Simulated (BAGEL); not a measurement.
How long does B3LYP take for C2H6BO?

C2H6BO (SMILES [BH3-]OC=C) has 10 atoms, and is taken here with a charge of −1 and with spin multiplicity 1. A run at the B3LYP/6-31G* level (68 basis functions) took 6.9 s in BAGEL, on 1 thread of an Arm Neoverse V1.

Neighbour distances include: C–O 1.30 Å, B–O 1.54 Å, C–C 1.34 Å, C–H 1.07 to 1.10 Å. Single points, computed with BAGEL 1.2.2. Settings: 6-31G* (68 functions); density fitting with qzvpp-jkfit. Hardware for each run: 1 thread of an Arm Neoverse V1.

Method  Energy (hartree)  HOMO–LUMO gap (eV)  Wall time
HF      −178.75480        14.48               0.82 s
B3LYP   −179.91207        7.00                6.9 s
PBE0    −179.68415        7.46                6.3 s

No ratio to HF is drawn for B3LYP or PBE0, because of a very short run.

The B3LYP run was launched with:
    BAGEL_NUM_THREADS=1 BAGEL calc.json > calc.out

Each time is the wall time of a single run on a host shared with other jobs, which makes it rough. Results belong to these settings; their convergence is not shown here.
